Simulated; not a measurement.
# CH7MgNSi: results and run times by method

CH7MgNSi has 11 atoms, and is taken here as neutral and with spin multiplicity 1. A run at the r²SCAN-D4/def2-SVP level (99 basis functions) took 2.0 s, on 2 threads of an Arm Neoverse V1.

Neighbour distances include: Mg–Si 2.89 Å, Si–N 1.69 Å, Si–C 1.92 Å, Mg–N 1.93 Å. Single points, run with an electronic-structure code. Each one ran with 2 threads of an Arm Neoverse V1.
- r²SCAN-D4 (def2-SVP, 99 functions; no search from other starts): 2.0 s; energy −586.31850 hartree
- HF (STO-3G, 35 functions): 0.14 s; energy −577.95299 hartree

No ratio is drawn from the two times, since the runs differ in settings.

The r²SCAN-D4/def2-SVP run was launched with `dft run input.yaml --threads 2 --pin off --max-ram 4350MiB --events-out events.jsonl --progress --plain --runs-dir runs`.

Times are wall-clock times, each measured once on a host shared with other jobs, which makes it rough. The times of the program are those of a development build of December 2026. Unless noted, its times include a search for a lower state from other starts. Results belong to these settings; their convergence is not shown here.
